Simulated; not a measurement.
C2H6BNOS: results and run times by method

C2H6BNOS (SMILES BNC1OC1S) has 12 atoms, and is taken here as neutral and with spin multiplicity 3, which need not be its ground state. A run at the revPBE0-D3(BJ)-ATM/6-31G* level (100 basis functions) needed 2.9 s, on 4 threads of an Arm Neoverse V2.

Neighbour distances include: C–S 1.78 Å, C–O 1.41 to 1.42 Å, C–N 1.41 Å, B–N 1.39 Å. Single point, run with an electronic-structure code. Settings: 6-31++G** (148 functions); unrestricted. wPBEh took 10 s on 4 threads of an Arm Neoverse V2. Result: energy −632.25101 hartree.

Another geometry was used too. Neighbour distances include: C–S 1.95 Å, C–O 1.39 to 1.48 Å, C–N 1.35 Å, B–N 1.34 Å. The geometry need not be a minimum. Single point with forces, computed with an electronic-structure code. Settings: 6-31G* (100 functions); unrestricted; density fitting. revPBE0-D3(BJ)-ATM took 2.9 s on 4 threads of an Arm Neoverse V2. Result: energy −632.42096 hartree, dipole 2.44 D.

The revPBE0-D3(BJ)-ATM/6-31G* run was launched with:
    dft run in.yaml --threads 4 --pin off --events-out ev --progress --plain --max-ram 10444MiB

Each time is the wall time of a single run on a host shared with other jobs, which makes it rough. The times of the program are those of a development build of December 2026. Unless noted, its times include a search for a lower state from other starts. The results hold for the settings shown, and need not be converged.
